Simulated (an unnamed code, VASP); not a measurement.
# The cost of calculations on CsHS

The system is a crystal of composition CsHS. A relaxation of cell and atoms at the r²SCAN+rVV10 level (6 atoms, 12×12×2 k mesh) needed 20 min in VASP, with 1 MPI rank on an Intel Xeon.

Starting cell: 6 atoms, space group P6_3/mmc, edges of 3.687, 3.687 and 10.416 Å, angles of 90°, 90° and 120°, 20.44 Å³ per atom. Relaxation of cell and atoms, computed with VASP 6.6.1. Settings: plane waves to 550 eV with PAW (Cs_sv, H, S); a 12×12×2 k mesh; no spin polarisation. r²SCAN+rVV10 took 20 min with 1 MPI rank on an Intel Xeon. Result: relaxed volume 21.12 Å³/atom, gap 0.34 eV.

The time of r²SCAN+rVV10 includes a first relaxation with PBE, which took 3.5 min.

Starting cell: 6 atoms, space group P6_3/mmc, edges of 4.288, 4.288 and 9.933 Å, angles of 90°, 90° and 120°, 26.36 Å³ per atom. Relaxation of cell and atoms, computed with the unnamed code. Settings: plane waves to 420 eV with PAW; a 6×6×2 k mesh; no spin polarisation; PBEsol. Result: relaxed volume 20.44 Å³/atom, gap 0.23 eV.

Each step of the r²SCAN+rVV10 run was launched with `mpirun -np 1 vasp_std > vasp.out`.

Times are wall-clock times, each measured once on a host shared with other jobs, which makes it rough. The unnamed code was a development build of December 2026. Gaps are read on the k mesh, which can miss the band edges. The results hold for the settings shown, and need not be converged.
